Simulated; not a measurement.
# The cost of calculations on CH9NSi2Zn

CH9NSi2Zn (SMILES [CH3][Zn][N]([SiH3])[SiH3]) has 14 atoms, and is taken here as neutral and with spin multiplicity 1. A run at the CCSD(T)/def2-TZVPP level (336 basis functions) took 13 s, on one NVIDIA H100 GPU and 2 threads of an AMD EPYC 7R13 (Zen 3). Every run below took under a minute.

Neighbour distances include: Zn–N 1.85 Å, Zn–C 1.92 Å, Si–N 1.72 Å, Si–H 1.49 Å. Single points, run with an electronic-structure code. Each one ran with one NVIDIA H100 GPU and 2 threads of an AMD EPYC 7R13 (Zen 3).

| Method | Basis | Energy (hartree) | Correlation energy (hartree) | HOMO–LUMO gap (eV) | Dipole (D) | Wall time | Notes |
| --- | --- | --- | --- | --- | --- | --- | --- |
| LDA | def2-TZVPP (336 functions) | −2450.66498 | – | 4.48 | – | 3.1 s |  |
| BLYP-D4 | def2-TZVPP (336 functions) | −2456.81056 | – | 4.59 | – | 3.3 s |  |
| B97M-V | def2-TZVPP (336 functions) | −2456.24999 | – | 5.02 | – | 3.5 s |  |
| r²SCAN-D4 | def2-TZVPP (336 functions) | −2456.63986 | – | 5.18 | 1.83 | 3.1 s | also forces |
| B3LYP5 | def2-TZVPP (336 functions) | −2456.55838 | – | – | – | 2.5 s |  |
| HSE06-D4 | def2-TZVPP (336 functions) | −2456.13382 | – | 5.92 | – | 3.9 s |  |
| PBE0-D4 | def2-TZVPP (336 functions) | −2456.15536 | – | 6.68 | – | 5.5 s |  |
| B2PLYP | def2-TZVPP (336 functions) | −2456.15493 | – | – | – | 4.9 s | 21 frozen orbitals |
| MP2 | def2-QZVPP (624 functions) | −2454.64618 | −1.24240 | – | – | 5.5 s | 21 frozen orbitals |
| RPA@PBE | def2-TZVPP (336 functions) | −2455.04429 | −1.80052 | – | – | 3.8 s | 21 frozen orbitals |
| CCSD(T) | def2-TZVPP (336 functions) | −2454.54935 | −1.21107 | – | – | 13 s | 21 frozen orbitals |

No ratio to LDA/def2-TZVPP is drawn for the higher levels, because of different settings or a GPU on a shared host. A busy host probably lengthened several of these runs.

The CCSD(T)/def2-TZVPP run was launched with `dft run in.yaml --threads 2 --pin off --events-out ev --progress --plain --max-ram 22528MiB --backend cuda --devices 0, --max-vram 18GiB`.

Each time is the wall time of a single run on a host shared with other jobs, which makes it rough. Other jobs may have used the GPU too. The program was a development build of December 2026, and later builds may differ in speed. Unless noted, its times include a search for a lower state from other starts. Results belong to these settings; their convergence is not shown here.
